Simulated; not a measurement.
# Si5O4 at 9 levels of theory: results, times and hardware

Si5O4 has 9 atoms, and is taken here as neutral and with spin multiplicity 1. A run at the CCSD(T)/def2-SVP level (146 basis functions) took 30 s, on 4 threads of an Arm Neoverse V1, building on an earlier run.

Neighbour distances: Si–Si 2.33 to 2.62 Å, Si–O 1.68 to 2.01 Å. Single points, run with an electronic-structure code. Settings: no search from other starts. Each one ran with 4 threads of an Arm Neoverse V1.

| Method | Basis | Energy (hartree) | Correlation energy (hartree) | HOMO–LUMO gap (eV) | Dipole (D) | Wall time | Notes |
| --- | --- | --- | --- | --- | --- | --- | --- |
| PBE-D4 | def2-TZVP (309 functions) | −1747.72614 | – | 1.86 | 0.89 | 8.0 s | started from an earlier run; also forces |
| r²SCAN-D4 | def2-TZVP (309 functions) | −1748.45540 | – | 2.09 | – | 14 s | started from an earlier run |
| HF | STO-3G (65 functions) | −1723.43382 | – | 9.39 | – | 0.45 s |  |
| BHLYP-D4 | def2-TZVP (309 functions) | −1748.60818 | – | 5.03 | – | 15 s | started from an earlier run |
| PBE0-D4 | def2-TZVP (309 functions) | −1747.81580 | – | 3.46 | – | 16 s | started from an earlier run |
| r²SCANh-D4 | def2-TZVP (309 functions) | −1748.42116 | – | 2.69 | – | 20 s | started from an earlier run |
| PBE-QIDH | def2-TZVP (309 functions) | −1747.30955 | – | – | – | 22 s | 29 frozen orbitals; started from an earlier run |
| MP2 | def2-TZVP (309 functions) | −1745.88592 | −1.43363 | – | – | 17 s | 29 frozen orbitals; started from an earlier run |
| CCSD(T) | def2-SVP (146 functions) | −1744.77600 | −1.21892 | – | – | 30 s | 29 frozen orbitals; started from an earlier run |

No ratio to PBE-D4/def2-TZVP is drawn for the higher levels, since the runs differ in settings.

The CCSD(T)/def2-SVP run was launched with `dft run in.yaml --threads 4 --pin off --events-out ev --progress --plain --max-ram 4787MiB`.

Times are wall-clock times, each measured once on a host shared with other jobs, which makes it rough. The times of the program are those of a development build of December 2026. The results hold for the settings shown, and need not be converged.
